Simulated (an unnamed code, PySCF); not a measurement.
# C6H5ClO2 at 4 levels of theory: results, times and hardware

C6H5ClO2 (SMILES Cc1ccoc1C(=O)Cl) has 14 atoms, and is taken here as neutral and with spin multiplicity 1. A run at the CCSD(T)/def2-SVP level (155 basis functions) took 57 s in the unnamed code, on 4 threads of an Arm Neoverse V1.

Neighbour distances: C–Cl 1.81 Å, C–O 1.21 to 1.37 Å, C–C 1.38 to 1.49 Å, C–H 1.10 to 1.11 Å. Single points, computed with the unnamed code. Each run used 4 threads of an Arm Neoverse V1.

| Method | Basis | Energy (hartree) | Correlation energy (hartree) | Wall time | Notes |
| --- | --- | --- | --- | --- | --- |
| MP2 | def2-TZVPP (360 functions) | −841.08071 | −1.60814 | 15 s | 13 frozen orbitals |
| CCSD(T) | def2-SVP (155 functions) | −840.26635 | −1.38603 | 57 s | 13 frozen orbitals |

No cost ratio is given, since the runs differ in settings.

Another geometry was used too. Neighbour distances: C–Cl 1.77 Å, C–O 1.19 to 1.36 Å, C–C 1.37 to 1.48 Å, C–H 1.07 to 1.09 Å. NMR calculation with field gradients, run with PySCF 2.14.0 (with in-house routines). Settings: 6-311G** (200 functions); density fitting; ωB97X. Result: mean C shielding 68.5 ppm, mean H shielding 27.82 ppm, HOMO–LUMO gap 9.67 eV.

Another geometry was used too. Neighbour distances: C–Cl 1.77 Å, C–O 1.19 to 1.35 Å, C–C 1.37 to 1.48 Å, C–H 1.07 to 1.09 Å. Single point, computed with the unnamed code. Settings: def2-SVP (155 functions); no search from other starts. r²SCAN-D4 took 2.4 s on 4 threads of an Arm Neoverse V1. Result: energy −841.63038 hartree.

The CCSD(T)/def2-SVP run was launched with `dft run input.yaml --threads 4 --pin off --max-ram 7830MiB --events-out events.jsonl --progress --plain --runs-dir runs`.

Each time is the wall time of a single run on a shared host, where other jobs can slow it. The unnamed code was a development build of December 2026, and later builds may differ in speed. Unless noted, its times include a search for a lower state from other starts. Results belong to these settings; their convergence is not shown here.
